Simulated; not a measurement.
# How long does MP2 take for CH2FOS?

CH2FOS (SMILES OC(F)[S]) has 6 atoms, and is taken here as neutral and with spin multiplicity 2. A run at the MP2/def2-TZVPP level (163 basis functions) finished in 18 s, on 1 thread of an Arm Neoverse V1. Every run below took under a minute.

Neighbour distances include: C–S 1.83 Å, C–F 1.37 Å, C–O 1.37 Å, O–H 0.97 Å. Single points, computed with an electronic-structure code. Settings: unrestricted. Hardware for each run: 1 thread of an Arm Neoverse V1.

| Method | Basis | Energy (hartree) | Correlation energy (hartree) | Dipole (D) | Wall time | Notes |
| --- | --- | --- | --- | --- | --- | --- |
| PBE0 | def2-TZVPD (181 functions) | −612.26774 | – | 0.67 | 35 s | also forces |
| MP2 | def2-TZVPP (163 functions) | −611.73225 | −0.79644 | – | 18 s | 8 frozen orbitals |
| CCSD(T) | def2-SVP (70 functions) | −611.18653 | −0.65473 | – | 18 s | 8 frozen orbitals |

No ratio to PBE0/def2-TZVPD is drawn for MP2/def2-TZVPP or CCSD(T)/def2-SVP, since the runs differ in settings.

Another geometry was used too. Neighbour distances include: C–S 1.83 Å, C–F 1.37 Å, C–O 1.35 Å, O–H 0.97 Å. Single point, run with an electronic-structure code. Settings: def2-SVP (70 functions); unrestricted; no search from other starts. r²SCAN-D4 took 5.7 s on 1 thread of an Arm Neoverse V1. Result: energy −612.09650 hartree.

The MP2/def2-TZVPP run was launched with `dft run input.yaml --threads 1 --pin off --max-ram 2610MiB --events-out events.jsonl --progress --plain --runs-dir runs`.

Times are wall-clock times, each measured once on a host shared with other jobs, which makes it rough. The program was a development build of December 2026, and later builds may differ in speed. Unless noted, its times include a search for a lower state from other starts. Results belong to these settings; their convergence is not shown here.
